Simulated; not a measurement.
# How long does r²SCAN take for CHGaOZn?

CHGaOZn has 5 atoms, and is taken here as neutral and with spin multiplicity 1. A run at the r²SCAN-D4/def2-SVP level (96 basis functions) finished in 1.4 s, on 2 threads of an AMD EPYC 7R43 (Zen 3). Every run below took under ten seconds.

Neighbour distances include: Ga–O 2.08 Å, Zn–O 2.32 Å, Ga–C 2.16 Å, Zn–C 2.01 Å. Single points, computed with an electronic-structure code. Each run used 2 threads of an AMD EPYC 7R43 (Zen 3).

| Method | Basis | Energy (hartree) | Wall time | Notes |
| --- | --- | --- | --- | --- |
| r²SCAN-D4 | def2-SVP (96 functions) | −3817.41895 | 1.4 s | no search from other starts |
| HF | STO-3G (47 functions) | −3769.80764 | 1.6 s |  |

No cost ratio is given, since the runs differ in settings.

The r²SCAN-D4/def2-SVP run was launched with `dft run input.yaml --threads 2 --pin off --max-ram 4350MiB --events-out events.jsonl --progress --plain --runs-dir runs`.

Each time is the wall time of a single run on a shared host, where other jobs can slow it. The times of the program are those of a development build of December 2026. Unless noted, its times include a search for a lower state from other starts. Results belong to these settings; their convergence is not shown here.
